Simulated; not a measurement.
# What BLYP and CCSD(T) cost for CH6Cl2GaN

CH6Cl2GaN (SMILES [CH3][Ga-]([NH3+])([Cl])[Cl]) has 11 atoms, and is taken here as neutral and with spin multiplicity 1. A run at the CCSD(T)/def2-TZVPP level (278 basis functions) needed 6.5 min, on 4 threads of an Arm Neoverse V1. Every run below took under ten minutes.

Neighbour distances include: Ga–Cl 2.19 Å, Ga–N 2.10 Å, Ga–C 1.96 Å, N–H 1.01 to 1.02 Å. Single points, run with an electronic-structure code. Hardware for each run: 4 threads of an Arm Neoverse V1.

| Method | Basis | Energy (hartree) | Correlation energy (hartree) | HOMO–LUMO gap (eV) | Dipole (D) | Wall time | Notes |
| --- | --- | --- | --- | --- | --- | --- | --- |
| BLYP-D4 | def2-TZVPP (278 functions) | −2941.98557 | – | 5.28 | – | 3.0 s |  |
| revPBE-D4 | def2-TZVPP (278 functions) | −2941.63633 | – | 5.49 | – | 2.8 s |  |
| B97M-V | def2-TZVPP (278 functions) | −2941.34285 | – | 6.06 | – | 13 s |  |
| r²SCAN-D4 | def2-TZVPP (278 functions) | −2941.83621 | – | 6.48 | 6.07 | 7.0 s | also forces |
| HSE06-D4 | def2-TZVPP (278 functions) | −2941.27453 | – | 6.84 | – | 5.5 s |  |
| PBE0-D4 | def2-TZVPP (278 functions) | −2941.29661 | – | 7.61 | – | 5.5 s |  |
| r²SCAN0-D4 | def2-TZVPP (278 functions) | −2941.79626 | – | 8.29 | – | 8.0 s |  |
| B2PLYP | def2-TZVPP (278 functions) | −2941.25042 | – | – | – | 8.0 s | 21 frozen orbitals |
| MP2 | def2-QZVPP (523 functions) | −2939.69856 | −1.33096 | – | – | 35 s | 21 frozen orbitals |
| RPA@PBE | def2-TZVPP (278 functions) | −2939.86675 | −1.64036 | – | – | 7.0 s | 21 frozen orbitals |
| CCSD(T) | def2-TZVPP (278 functions) | −2939.40595 | −1.10802 | – | – | 6.5 min | 21 frozen orbitals |

At the same numerical settings on the same kind of machine, B2PLYP/def2-TZVPP took about 2.7 times as long as BLYP-D4/def2-TZVPP, RPA@PBE/def2-TZVPP about 2.3 times and CCSD(T)/def2-TZVPP about 130 times. No ratio to BLYP-D4/def2-TZVPP is drawn for r²SCAN-D4/def2-TZVPP or MP2/def2-QZVPP, since the runs differ in settings.

The CCSD(T)/def2-TZVPP run was launched with `dft run in.yaml --threads 4 --pin off --events-out ev --progress --plain --max-ram 11315MiB`.

Each time is the wall time of a single run on a host shared with other jobs, which makes it rough. The program was a development build of December 2026, and later builds may differ in speed. Unless noted, its times include a search for a lower state from other starts. The results hold for the settings shown, and need not be converged.
